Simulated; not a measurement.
# Li8BrCl7 at 2 levels of theory: results, times and hardware

The system is a periodic cell of composition Li8BrCl7. A run at the HSE06 level (64 atoms, 1×1×1 shifted k mesh) needed 17 s, on one NVIDIA GB300 GPU and 8 threads of an Arm Neoverse V2. Every run below took under a minute.

Cell: 64 atoms, edges of 10.225 Å, angles of 90°, 16.70 Å³ per atom. Single point with forces, populations and analysis of states, computed with an electronic-structure code. Settings: plane waves to 420 eV with PAW; a 1×1×1 shifted k mesh; no spin polarisation; symmetry off. HSE06 took 17 s on one NVIDIA GB300 GPU and 8 threads of an Arm Neoverse V2. Result: gap 7.85 eV, largest force 0.030 eV/Å.

Starting cell: 64 atoms, space group P1, edges of 10.215 Å, angles of 90°, 16.66 Å³ per atom. Relaxation of the atoms and part of the cell, run with an electronic-structure code. Further output: populations. Settings: plane waves to 420 eV with PAW; a 1×1×1 shifted k mesh; no spin polarisation; symmetry off. PBEsol took 5.0 s on one NVIDIA GB300 GPU and 8 threads of an Arm Neoverse V2. Result: relaxed volume 16.70 Å³/atom, gap 6.34 eV.

The HSE06 run was launched with `dft run in.yaml --threads 8 --pin off --max-ram 118750MiB --runs-dir r --events-out ev --progress --plain --backend cuda --devices 0,`.

Times are wall-clock times, each measured once on a host shared with other jobs, which makes it rough. Other jobs may have used the GPU too. The times of the program are those of a development build of December 2026. Gaps are read on the k mesh, which can miss the band edges. The results hold for the settings shown, and need not be converged.
